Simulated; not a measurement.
# How long does B3LYP take for CH5AlBBrO?

CH5AlBBrO (SMILES BC(Br)[O][AlH2]) has 10 atoms, and is taken here as neutral and with spin multiplicity 1. A geometry optimisation at the B3LYP-D4/def2-SVP level (117 basis functions) needed 5.0 min, on 2 threads of an Intel Xeon Platinum 8259CL (Cascade Lake). Every run below took under ten minutes.

Neighbour distances at the start include: C–Br 1.93 Å, Al–O 1.87 Å, C–O 1.46 Å, B–C 1.59 Å. Geometry optimisations, computed with an electronic-structure code. Settings: def2-SVP (117 functions).
- PBE-D4: 58 s on 4 threads of an Arm Neoverse V1; energy −2956.62304 hartree, dipole 1.61 D
- B3LYP-D4: 5.0 min on 2 threads of an Intel Xeon Platinum 8259CL (Cascade Lake); energy −2957.38889 hartree, dipole 2.08 D

No cost ratio is given, since the runs differ in hardware and settings.

The B3LYP-D4 run was launched with `dft run input.yaml --threads 2 --pin off --max-ram 3072MiB --backend cpu --events-out ev --progress --plain --runs-dir out`.

Each time is the wall time of a single run on a shared host, where other jobs can slow it. The program was a development build of December 2026, and later builds may differ in speed. Unless noted, its times include a search for a lower state from other starts. The results hold for the settings shown, and need not be converged.
